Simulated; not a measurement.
# Rb3BrCl2 at 2 levels of theory: results, times and hardware

The system is a crystal of composition Rb3BrCl2. A run at the r²SCAN level (6 atoms, 6×6×2 k mesh) took 6.9 s, on 1 thread of an Intel Xeon 6975P-C (Granite Rapids).

Cell: 6 atoms, space group P-3m1, edges of 4.809, 4.809 and 11.794 Å, angles of 90°, 90° and 120°, 39.37 Å³ per atom. Single points with forces and stress, computed with an electronic-structure code. Settings: a 6×6×2 k mesh; no spin polarisation. Each one ran with 1 thread of an Intel Xeon 6975P-C (Granite Rapids).
- PBE (plane waves to 420 eV with PAW; also bands on a path, DOS, Bader charges, populations and fields on a grid): 42 s; gap 4.37 eV, pressure 0.0 GPa
- r²SCAN (plane waves to 500 eV with PAW): 6.9 s; gap 4.95 eV, pressure −0.5 GPa

No ratio is drawn from the two times, since the runs differ in settings.

The r²SCAN run was launched with `dft run input.yaml --threads 1 --pin off --max-ram 2560MiB --backend cpu --events-out ev --progress --plain --runs-dir out`.

Each time is the wall time of a single run on a shared host, where other jobs can slow it. The times of the program are those of a development build of December 2026. Gaps are read on the k mesh, which can miss the band edges. Results belong to these settings; their convergence is not shown here.
